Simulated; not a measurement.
# What PBEsol and r²SCAN cost for Ba3SrSn4O12

The system is a periodic cell of composition Ba3SrSn4O12. A run at the r²SCAN level (40 atoms, 1×1×1 shifted k mesh) took 19 s, on 7 threads of an Arm Neoverse V2.

Starting cell: 40 atoms, space group P1, edges of 8.212 Å, angles of 90°, 13.85 Å³ per atom. Relaxation of the atoms and part of the cell, run with an electronic-structure code. Further output: populations. Settings: plane waves to 420 eV with PAW; a 1×1×1 shifted k mesh; no spin polarisation; symmetry off. PBEsol took 50 s on 7 threads of an Arm Neoverse V2. Result: relaxed volume 13.84 Å³/atom, gap 2.61 eV.

Another cell: 40 atoms, edges of 8.211 Å, angles of 90°, 13.84 Å³ per atom. Single point with forces, populations and analysis of states, run with an electronic-structure code. Settings: plane waves to 500 eV with PAW; a 1×1×1 shifted k mesh; no spin polarisation; symmetry off. r²SCAN took 19 s on 7 threads of an Arm Neoverse V2. Result: gap 3.33 eV, largest force 0.131 eV/Å.

The r²SCAN run was launched with `dft run in.yaml --threads 7 --pin off --max-ram 13300MiB --runs-dir r --events-out ev --progress --plain`.

Each time is the wall time of a single run on a shared host, where other jobs can slow it. The times of the program are those of a development build of December 2026. Gaps are read on the k mesh, which can miss the band edges. The 1×1×1 mesh is coarse, and a denser one would cost more. Results belong to these settings; their convergence is not shown here.
